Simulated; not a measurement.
# What r²SCAN and CCSD(T) cost for Si3H6BrCl

Si3H6BrCl (SMILES Cl[SiH2][SiH2][SiH2]Br) has 11 atoms, and is taken here as neutral and with spin multiplicity 1. A run at the CCSD(T)/def2-SVP level (134 basis functions) needed 20 s, on 2 threads of an Intel Xeon Platinum 8259CL (Cascade Lake). Every run below took under a minute.

Neighbour distances: Si–Br 2.24 Å, Si–Cl 2.08 Å, Si–Si 2.34 Å, Si–H 1.49 to 1.50 Å. Single points, run with an electronic-structure code. Each run used 2 threads of an Intel Xeon Platinum 8259CL (Cascade Lake).

| Method | Basis | Energy (hartree) | Correlation energy (hartree) | Wall time | Notes |
| --- | --- | --- | --- | --- | --- |
| MP2 | def2-TZVPP (300 functions) | −3903.18373 | −0.83302 | 15 s | 29 frozen orbitals |
| CCSD(T) | def2-SVP (134 functions) | −3902.30874 | −0.74280 | 20 s | 29 frozen orbitals |

No ratio is drawn from the two times, since the runs differ in settings.

Another geometry was used too. Neighbour distances: Si–Br 2.24 Å, Si–Cl 2.04 Å, Si–Si 2.31 to 2.33 Å, Si–H 1.46 to 1.47 Å. Single point, computed with an electronic-structure code. Settings: def2-SVP (134 functions); no search from other starts. r²SCAN-D4 took 2.8 s on 2 threads of an Intel Xeon Platinum 8259CL (Cascade Lake). Result: energy −3905.67886 hartree, HOMO–LUMO gap 5.21 eV.

The CCSD(T)/def2-SVP run was launched with `dft run input.yaml --threads 2 --pin off --max-ram 5220MiB --events-out events.jsonl --progress --plain --runs-dir runs`.

Times are wall-clock times, each measured once on a host shared with other jobs, which makes it rough. The times of the program are those of a development build of December 2026. Unless noted, its times include a search for a lower state from other starts. The results hold for the settings shown, and need not be converged.
